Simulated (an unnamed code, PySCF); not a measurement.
CH3HfI3O: results and run times by method

CH3HfI3O has 9 atoms, and is taken here as neutral and with spin multiplicity 1. A run at the CCSD(T)/def2-SVP level (153 basis functions) finished in PySCF.

Neighbour distances: Hf–I 2.71 Å, Hf–O 1.87 Å, C–O 1.39 Å, C–H 1.10 Å. Single points, computed with the unnamed code. Settings: def2-TZVPP; core potential.

Method     Energy (hartree)  Dipole (D)  Wall time  Hardware                                            Notes
LDA        −1054.35148       3.09        1.1 s      8 threads, AMD EPYC 9R45 (Zen 5)                    also forces
PBE-D4     −1056.47366       2.99        1.5 s      8 threads, AMD EPYC 9R45 (Zen 5)                    also forces
B97M-V     −1056.55303       2.85        5.5 s      8 threads, AMD EPYC 9R45 (Zen 5)                    also forces
r²SCAN-D4  −1056.93290       3.04        2.4 s      8 threads, AMD EPYC 9R45 (Zen 5)                    also forces
B3LYP-D4   −1056.93533       2.99        2.7 s      8 threads, AMD EPYC 9R45 (Zen 5)                    also forces
PBE0-D4    −1056.52335       2.99        2.8 s      8 threads, AMD EPYC 9R45 (Zen 5)                    also forces
ωB97M-V    −1056.43942       3.07        6.3 s      8 threads, AMD EPYC 9R45 (Zen 5)                    also forces
B2PLYP     −1055.93138       –           4.0 s      8 threads, AMD EPYC 9R45 (Zen 5)
MP2        −1054.51073       –           2.8 s      8 threads, AMD EPYC 9R45 (Zen 5)
CCSD(T)    −1054.48390       –           17 s       1 × NVIDIA H100 + 2 threads, AMD EPYC 7R13 (Zen 3)

With matching settings and hardware, r²SCAN-D4 took about 1.6 times as long as PBE-D4, and ωB97M-V about 4.3 times. No ratio to PBE-D4 is drawn for B2PLYP, MP2 or CCSD(T), since the runs differ in hardware or settings.

Another geometry was used too. Neighbour distances: Hf–I 2.70 to 2.71 Å, Hf–O 1.86 Å, C–O 1.40 Å, C–H 1.09 Å. Single points, computed with PySCF 2.14.0. Settings: density fitting; core potential. Each run used 2 threads of an AMD EPYC 7R43 (Zen 3).

Method     Basis                       Energy (hartree)  Correlation energy (hartree)  HOMO–LUMO gap (eV)  Dipole (D)  Notes
PBE-D4     def2-TZVPP (310 functions)  −1056.47333       –                             3.87                3.13
r²SCAN-D4  def2-TZVPP (310 functions)  −1056.93290       –                             4.31                3.19
ωB97M-V    def2-TZVPP (310 functions)  −1056.43972       –                             9.52                3.22
B2PLYP     def2-TZVPP (310 functions)  −1055.93141       –                             –                   –           14 frozen orbitals
MP2        def2-TZVPP (310 functions)  −1054.51082       −2.22133                      –                   –           14 frozen orbitals
CCSD(T)    def2-SVP (153 functions)    −1053.06484       −0.96248                      –                   –           14 frozen orbitals

The CCSD(T)/def2-SVP run was launched with:
    python input.py

Each time is the wall time of a single run on a host shared with other jobs, which makes it rough. Other jobs may have used the GPU too. The unnamed code was a development build of December 2026, and later builds may differ in speed. Unless noted, its times include a search for a lower state from other starts. Results belong to these settings; their convergence is not shown here.
